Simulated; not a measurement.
Timings for CH4Al2ClN: BLYP and PBE0

CH4Al2ClN (SMILES N=[C]([AlH2])[AlH][Cl]) has 9 atoms, and is taken here as neutral and with spin multiplicity 1. A geometry optimisation at the PBE0/6-31G* level (95 basis functions) finished in 28 s, on 2 threads of an Intel Xeon 6975P-C (Granite Rapids). Every run below took under a minute.

Neighbour distances at the start include: Al–Cl 2.15 Å, Al–C 1.95 to 2.01 Å, C–N 1.27 Å, Al–H 1.59 to 1.66 Å. Geometry optimisations, computed with an electronic-structure code.

Method  Basis                     Energy (hartree)  Dipole (D)  Wall time  Hardware                                        Notes
BLYP    def2-SVP (102 functions)  −1039.92312       0.76        33 s       2 threads, AMD EPYC 7R13 (Zen 3)                unrestricted
PBE0    6-31G* (95 functions)     −1039.78368       0.96        28 s       2 threads, Intel Xeon 6975P-C (Granite Rapids)

No cost ratio is given, since the runs differ in hardware and settings.

The PBE0/6-31G* run was launched with:
    dft run input.yaml --threads 2 --pin off --max-ram 3072MiB --backend cpu --events-out ev --progress --plain --runs-dir out

Times are wall-clock times, each measured once on a shared host, where other jobs can slow it. The times of the program are those of a development build of December 2026. Unless noted, its times include a search for a lower state from other starts. The results hold for the settings shown, and need not be converged.
